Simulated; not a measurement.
# Cs2LiCl3: results and run times by method

The system is a crystal of composition Cs2LiCl3. A relaxation of cell and atoms at the r²SCAN+rVV10 level (6 atoms, 6×6×4 k mesh) finished in 7.7 min, on 2 threads of an Arm Neoverse V2. Every run below took under ten minutes.

Starting cell: 6 atoms, space group Cm, edges of 8.169, 8.169 and 8.631 Å, angles of 130.6°, 130.6° and 30°, 35.44 Å³ per atom. Relaxation of cell and atoms, run with an electronic-structure code. Further output: fields on a grid. Settings: plane waves to 500 eV with PAW; a 6×6×4 k mesh; no spin polarisation. r²SCAN+rVV10 took 7.7 min on 2 threads of an Arm Neoverse V2. Result: relaxed volume 33.86 Å³/atom, gap 5.22 eV.

Starting cell: 6 atoms, space group Cm, edges of 6.679, 6.679 and 8.537 Å, angles of 129.4°, 129.4° and 45.8°, 32.96 Å³ per atom. Relaxation of cell and atoms, run with an electronic-structure code. Settings: plane waves to 420 eV with PAW; a 6×6×4 k mesh; no spin polarisation. PBEsol took 4.1 min on 2 threads of an Arm Neoverse V2. Result: relaxed volume 35.44 Å³/atom, gap 4.67 eV.

The r²SCAN+rVV10 run was launched with `dft run input.yaml --threads 2 --pin off --max-ram 2211MiB --backend cpu --events-out ev --progress --plain --runs-dir out`.

Each time is the wall time of a single run on a host shared with other jobs, which makes it rough. The times of the program are those of a development build of December 2026. Gaps are read on the k mesh, which can miss the band edges. The results hold for the settings shown, and need not be converged.
